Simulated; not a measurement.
# Timings for GaH2OF3: PBE, PBE0 and more

GaH2OF3 has 7 atoms, and is taken here as neutral and with spin multiplicity 3, which need not be its ground state. A run at the PBE0-D4/def2-TZVP level (184 basis functions) took 26 s, on 2 threads of an AMD EPYC 7R13 (Zen 3). Every run below took under a minute.

Neighbour distances: Ga–F 1.76 to 1.77 Å, Ga–O 2.08 Å, O–H 0.98 Å. Single points, computed with an electronic-structure code. Settings: def2-TZVP (184 functions); unrestricted; no search from other starts. Each run used 2 threads of an AMD EPYC 7R13 (Zen 3).
- PBE-D4 (started from an earlier run): 12 s; energy −2300.24532 hartree
- r²SCAN-D4 (started from an earlier run): 28 s; energy −2300.71255 hartree
- PBE0-D4: 26 s; energy −2300.23896 hartree

No ratio to PBE-D4 is drawn for r²SCAN-D4 or PBE0-D4, because of different settings or a start from an earlier run.

The PBE0-D4 run was launched with `dft run in.yaml --threads 2 --pin off --events-out ev --progress --plain --max-ram 32768MiB --backend cpu`.

Each time is the wall time of a single run on a shared host, where other jobs can slow it. The program was a development build of December 2026, and later builds may differ in speed. The results hold for the settings shown, and need not be converged.
